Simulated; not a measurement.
# What PBE and PBE0 cost for Si5F3

Si5F3 has 8 atoms, and is taken here with a charge of −1 and with spin multiplicity 3, which need not be its ground state. A run at the PBE0-D4/def2-TZVPD level (335 basis functions) needed 31 s, on 4 threads of an Arm Neoverse V2. Every run below took under a minute.

Neighbour distances: Si–Si 2.35 to 2.45 Å, Si–F 1.63 Å. Single points, run with an electronic-structure code. Settings: def2-TZVPD (335 functions); unrestricted; no search from other starts. Each one ran with 4 threads of an Arm Neoverse V2.
- PBE-D4 (started from an earlier run): 12 s; energy −1746.37531 hartree
- r²SCAN-D4 (started from an earlier run): 31 s; energy −1747.10879 hartree
- PBE0-D4: 31 s; energy −1746.47909 hartree

No ratio to PBE-D4 is drawn for r²SCAN-D4 or PBE0-D4, because of different settings or a start from an earlier run. The highest filled level lies above zero in at least one run, where the extra charge is then held only by the finite basis.

The PBE0-D4 run was launched with `dft run in.yaml --threads 4 --pin off --events-out ev --progress --plain --max-ram 4787MiB`.

Times are wall-clock times, each measured once on a shared host, where other jobs can slow it. The program was a development build of December 2026, and later builds may differ in speed. The results hold for the settings shown, and need not be converged.
